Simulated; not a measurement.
# Timings for Nb3WC4: PBE and r²SCAN

The system is a crystal of composition Nb3WC4. A run at the r²SCAN level (16 atoms, 12×12×2 k mesh) finished in 58 s, on 1 thread of an Arm Neoverse V2.

Cell: 16 atoms, space group P6_3/mmc, edges of 3.119, 3.119 and 20.969 Å, angles of 90°, 90° and 120°, 11.04 Å³ per atom. Single points with forces and stress, computed with an electronic-structure code. Settings: no spin polarisation. Hardware for each run: 1 thread of an Arm Neoverse V2.

| Method | Basis | k mesh | Gap (eV) | Pressure (GPa) | Largest force (eV/Å) | Wall time |
| --- | --- | --- | --- | --- | --- | --- |
| PBE | PAW, 420 eV | 12×12×1 | none | 0.1 | 0.013 | 13 s |
| r²SCAN | PAW, 500 eV | 12×12×2 | none | −1.5 | 0.058 | 58 s |

No ratio is drawn from the two times, since the runs differ in settings.

The r²SCAN run was launched with `dft run input.yaml --threads 1 --pin off --max-ram 2560MiB --backend cpu --events-out ev --progress --plain --runs-dir out`.

Times are wall-clock times, each measured once on a shared host, where other jobs can slow it. The program was a development build of December 2026, and later builds may differ in speed. The results hold for the settings shown, and need not be converged.
